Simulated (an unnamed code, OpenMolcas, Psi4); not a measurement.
The cost of calculations on GeH2OCl

GeH2OCl has 5 atoms, and is taken here with a charge of −1 and with spin multiplicity 1. A run at the CCSD(T)/def2-SVPD level (104 basis functions) needed 59 s in the unnamed code, on 1 thread of an Intel Xeon Platinum 8259CL (Cascade Lake).

Neighbour distances: Ge–Cl 2.14 Å, Ge–O 1.78 Å, Ge–H 1.53 Å. Single points, computed with the unnamed code. Settings: def2-SVPD (104 functions). Each run used 1 thread of an Intel Xeon Platinum 8259CL (Cascade Lake).

Method    Energy (hartree)  Correlation energy (hartree)  HOMO–LUMO gap (eV)  Wall time  Notes
PBE       −2612.67564       –                             3.21                7.8 s
revPBE    −2612.98980       –                             3.19                11 s
r²SCAN    −2613.18508       –                             3.85                19 s
HF        −2610.48086       –                             10.47               8.4 s
HSE06     −2612.74867       –                             4.57                13 s
PBE0      −2612.75908       –                             5.31                13 s
ωB97M-V   −2613.09456       –                             8.49                62 s
PBE-QIDH  −2612.30004       –                             –                   14 s       15 frozen orbitals
MP2       −2611.08946       −0.60860                      –                   11 s       15 frozen orbitals
RPA@PBE   −2611.34803       −0.91853                      –                   23 s       15 frozen orbitals
CCSD(T)   −2611.11934       −0.63848                      –                   59 s       15 frozen orbitals

On like hardware and at like settings, PBE-QIDH took about 1.8 times as long as PBE, MP2 about 1.3 times and RPA@PBE about 2.9 times. No ratio to PBE is drawn for CCSD(T), since the runs differ in settings. The highest filled level lies above zero in at least one run, where the extra charge is then held only by the finite basis. MP2 gives 95 % of the correlation energy of CCSD(T).

The geometry is the same as above. Single points, computed with Psi4 1.11. Settings: def2-SVPD (104 functions).

Method      Energy (hartree)  Correlation energy (hartree)  HOMO–LUMO gap (eV)  Notes
PBE         −2612.67564       –                             3.21                also forces
r²SCAN      −2613.18480       –                             3.85                also forces
HF          −2610.48086       –                             10.47
ωB97M-V     −2613.09456       –                             8.49
DSD-PBEP86  −2611.96644       –                             –                   15 frozen orbitals; density fitting for correlation
MP2         −2611.08946       −0.60860                      –                   15 frozen orbitals
MP3         −2611.08072       −0.59986                      –                   15 frozen orbitals
CCSD        −2611.09792       −0.61707                      –                   15 frozen orbitals

No ratio to PBE is drawn for the higher levels, since the runs differ in hardware or settings. The highest filled level lies above zero in at least one run, where the extra charge is then held only by the finite basis. MP2 gives 99 % of the correlation energy of CCSD.

The geometry is the same as above. Single points, computed with OpenMolcas 26.06. Settings: def2-SVPD (104 functions). Each one ran with 1 thread of an Intel Xeon 6975P-C (Granite Rapids).

Method   Energy (hartree)  Correlation energy (hartree)  HOMO–LUMO gap (eV)  Notes
PBE      −2612.67563       –                             3.21
r²SCAN   −2613.18494       –                             3.85
HF       −2610.48086       –                             10.47
B3LYP    −2613.31778       –                             4.82
B2PLYP   −2612.67795       –                             –                   15 frozen orbitals
MP2      −2611.08946       −0.60860                      –                   15 frozen orbitals
CCSD(T)  −2611.11934       −0.63848                      –                   15 frozen orbitals; Cholesky decomposition

The highest filled level lies above zero in at least one run, where the extra charge is then held only by the finite basis.

The CCSD(T) (unnamed code) run was launched with:
    dft run in.yaml --threads 1 --pin off --max-ram 3480MiB --events-out events.jsonl --progress --plain --runs-dir runs

Each time is the wall time of a single run on a shared host, where other jobs can slow it. The times of the unnamed code are those of a development build of December 2026. Unless noted, its times include a search for a lower state from other starts. The results hold for the settings shown, and need not be converged.
